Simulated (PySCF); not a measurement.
# Timings for C6H7NO: OPBE and PBE0

C6H7NO (SMILES C=NC1=COC=CC1) has 15 atoms, and is taken here as neutral and with spin multiplicity 1. An NMR calculation at the PBE0/pcSseg-1 level (171 basis functions) took 27 s in PySCF, on 1 thread of an Intel Xeon Platinum 8375C (Ice Lake). Every run below took under a minute.

Neighbour distances: C–O 1.36 Å, C–N 1.26 to 1.38 Å, C–C 1.32 to 1.51 Å, C–H 1.08 to 1.10 Å. NMR calculations with field gradients and a triplet excitation, run with PySCF 2.14.0 (with in-house routines). Settings: pcSseg-1 (171 functions); density fitting. Each one ran with 1 thread of an Intel Xeon Platinum 8375C (Ice Lake).

| Method | Mean C shielding (ppm) | Mean H shielding (ppm) | HOMO–LUMO gap (eV) | Wall time |
| --- | --- | --- | --- | --- |
| OPBE | 77.4 | 26.11 | 2.92 | 35 s |
| PBE0 | 70.7 | 26.16 | 4.93 | 27 s |

No cost ratio is given, since the runs differ in settings.

Each time is the wall time of a single run on a host shared with other jobs, which makes it rough. The results hold for the settings shown, and need not be converged.
